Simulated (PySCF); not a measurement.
# The cost of calculations on C9H8

C9H8 (SMILES C#CC1=C(C=C)C(=C)C1) has 17 atoms, and is taken here as neutral and with spin multiplicity 1. A run at the B3LYP/def2-SVP level (166 basis functions) needed 12 s in PySCF, on 1 thread of an Arm Neoverse V1.

Neighbour distances: C–C 1.21 to 1.52 Å, C–H 1.05 to 1.09 Å. NMR calculation, computed with PySCF 2.14.0 (with in-house routines). Settings: pcSseg-1 (193 functions); density fitting; continuum solvent, methanol. WP04 took 30 s on 1 thread of an Arm Neoverse V1. Result: mean C shielding 60.2 ppm, mean H shielding 27.14 ppm, HOMO–LUMO gap 3.61 eV.

The geometry is the same as above. Single point, run with PySCF 2.14.0 (with in-house routines). Settings: def2-SVP (166 functions); density fitting; continuum solvent, methanol. B3LYP took 12 s on 1 thread of an Arm Neoverse V1. Result: energy −347.37179 hartree, HOMO–LUMO gap 4.13 eV, dipole 0.17 D.

Each time is the wall time of a single run on a shared host, where other jobs can slow it. The results hold for the settings shown, and need not be converged.
